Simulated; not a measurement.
# How long does r²SCAN take for GaSiNH4?

GaSiNH4 has 7 atoms, and is taken here with a charge of +1 and with spin multiplicity 2. A run at the r²SCAN-D4/def2-SVP level (84 basis functions) took 3.6 s, on 1 thread of an Intel Xeon Platinum 8488C (Sapphire Rapids). Every run below took under ten seconds.

Neighbour distances: Ga–N 2.28 Å, Si–N 1.66 Å, Si–H 1.45 Å, N–H 1.02 Å. No bond of normal length joins GaSiNH3 and H, which come within 1.95 Å. Single points, run with an electronic-structure code. Settings: unrestricted. Each one ran with 1 thread of an Intel Xeon Platinum 8488C (Sapphire Rapids).
- r²SCAN-D4 (def2-SVP, 84 functions; no search from other starts): 3.6 s; energy −2270.72051 hartree
- HF (STO-3G, 36 functions): 6.6 s; energy −2242.34274 hartree

No ratio is drawn from the two times, since the runs differ in settings. ⟨S²⟩ of the unrestricted determinant reaches 1.99, against 0.75 for a pure spin state.

The r²SCAN-D4/def2-SVP run was launched with `dft run input.yaml --threads 1 --pin off --max-ram 2610MiB --events-out events.jsonl --progress --plain --runs-dir runs`.

Each time is the wall time of a single run on a shared host, where other jobs can slow it. The program was a development build of December 2026, and later builds may differ in speed. Unless noted, its times include a search for a lower state from other starts. Results belong to these settings; their convergence is not shown here.
